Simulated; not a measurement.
# C3H6SeSi at 8 levels of theory: results, times and hardware

C3H6SeSi has 11 atoms, and is taken here as neutral and with spin multiplicity 1. A run at the CCSD(T)/def2-TZVPP level (267 basis functions) needed 5.3 min, on 4 threads of an Arm Neoverse V1. Every run below took under ten minutes.

Neighbour distances include: C–Se 1.77 Å, Si–C 1.90 to 2.26 Å, C–C 1.50 Å, Si–H 1.48 to 1.49 Å. Single points, run with an electronic-structure code. Each run used 4 threads of an Arm Neoverse V1.

| Method | Basis | Energy (hartree) | Correlation energy (hartree) | HOMO–LUMO gap (eV) | Dipole (D) | Wall time | Notes |
| --- | --- | --- | --- | --- | --- | --- | --- |
| PBE-D4 | def2-TZVPP (267 functions) | −2808.32942 | – | 1.90 | 3.17 | 3.8 s | also forces |
| r²SCAN-D4 | def2-TZVPP (267 functions) | −2808.88217 | – | 2.20 | 3.45 | 7.5 s | also forces |
| PBE0-D4 | def2-TZVPP (267 functions) | −2808.44681 | – | 3.80 | – | 4.9 s |  |
| ωB97M-V | def2-TZVPP (267 functions) | −2808.77150 | – | 7.93 | 3.42 | 18 s | also forces |
| ωB97X-V | def2-TZVPP (267 functions) | −2808.68516 | – | 8.12 | – | 13 s |  |
| B2PLYP | def2-TZVPP (267 functions) | −2808.37771 | – | – | – | 9.5 s | 17 frozen orbitals |
| MP2 | def2-QZVPP (510 functions) | −2807.17033 | −1.23146 | – | – | 47 s | 17 frozen orbitals |
| CCSD(T) | def2-TZVPP (267 functions) | −2806.84476 | −0.96724 | – | – | 5.3 min | 17 frozen orbitals |

With matching settings and hardware, r²SCAN-D4/def2-TZVPP took about 2.0 times as long as PBE-D4/def2-TZVPP, and ωB97M-V/def2-TZVPP about 4.7 times. No ratio to PBE-D4/def2-TZVPP is drawn for the other higher levels, since the runs differ in settings.

The CCSD(T)/def2-TZVPP run was launched with `dft run in.yaml --threads 4 --pin off --events-out ev --progress --plain --max-ram 10444MiB`.

Times are wall-clock times, each measured once on a host shared with other jobs, which makes it rough. The program was a development build of December 2026, and later builds may differ in speed. Unless noted, its times include a search for a lower state from other starts. The results hold for the settings shown, and need not be converged.
